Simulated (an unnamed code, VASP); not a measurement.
# How long does r²SCAN take for CsZn4P3?

The system is a crystal of composition CsZn4P3. A relaxation of cell and atoms at the r²SCAN+rVV10 level (8 atoms, 6×6×6 k mesh) needed 32 s in the unnamed code, on 4 threads of an AMD EPYC 9R45 (Zen 5).

Starting cell: 8 atoms, space group R-3m, edges of 12.117 Å, angles of 19°, 20.70 Å³ per atom. Relaxation of cell and atoms, run with the unnamed code. Settings: plane waves to 500 eV with PAW; a 6×6×6 k mesh; no spin polarisation. r²SCAN+rVV10 took 32 s on 4 threads of an AMD EPYC 9R45 (Zen 5). Result: relaxed volume 21.03 Å³/atom, gap 0.53 eV.

Another cell: 8 atoms, space group R-3m, edges of 12.115, 12.114 and 12.115 Å, angles of 19.1°, 20.70 Å³ per atom. Single point with forces and stress, run with VASP 6.6.1. Settings: plane waves to 500 eV with PAW (Cs_sv, P, Zn); a 6×6×6 k mesh; no spin polarisation; PBEsol. Result: gap 0.17 eV, pressure 0.2 GPa, largest force 0.011 eV/Å.

The r²SCAN+rVV10 run was launched with `dft run input.yaml --threads 4 --pin off --max-ram 4608MiB --backend cpu --events-out ev --progress --plain --runs-dir out`.

Times are wall-clock times, each measured once on a shared host, where other jobs can slow it. The times of the unnamed code are those of a development build of December 2026. Gaps are read on the k mesh, which can miss the band edges. The results hold for the settings shown, and need not be converged.
